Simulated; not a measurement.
# Ga33N32 at 2 levels of theory: results, times and hardware

The system is a supercell of composition Ga33N32. A run at the HSE06 level (65 atoms, 1×1×1 shifted k mesh) finished in 50 s, on one NVIDIA GB300 GPU and 8 threads of an Arm Neoverse V2. Every run below took under a minute.

Cell: 65 atoms, edges of 8.996 Å, angles of 90°, 11.20 Å³ per atom. Single point with forces, populations and analysis of states, run with an electronic-structure code. Settings: plane waves to 420 eV with PAW; a 1×1×1 shifted k mesh; spin-polarised; symmetry off. HSE06 took 50 s on one NVIDIA GB300 GPU and 8 threads of an Arm Neoverse V2. Result: gap 1.28 eV, largest force 0.213 eV/Å, net moment 1.00 μB.

Cell: 65 atoms, edges of 8.996 Å, angles of 90°, 11.20 Å³ per atom. Its atoms' positions may differ from those above. Single point with forces, populations and analysis of states, computed with an electronic-structure code. Settings: plane waves to 500 eV with PAW; a 1×1×1 shifted k mesh; spin-polarised; symmetry off. r²SCAN took 8.1 s on one NVIDIA GB300 GPU and 8 threads of an Arm Neoverse V2. Result: gap 0.79 eV, largest force 0.132 eV/Å, net moment 1.00 μB.

The HSE06 run was launched with `dft run in.yaml --threads 8 --pin off --max-ram 118750MiB --runs-dir r --events-out ev --progress --plain --backend cuda --devices 0,`.

Each time is the wall time of a single run on a host shared with other jobs, which makes it rough. Other jobs may have used the GPU too. The program was a development build of December 2026, and later builds may differ in speed. With spin, its times can include a search for a lower state. Gaps lie between the cell's highest filled and lowest empty level on the k mesh. The 1×1×1 mesh is coarse, and a denser one would cost more. Results belong to these settings; their convergence is not shown here.
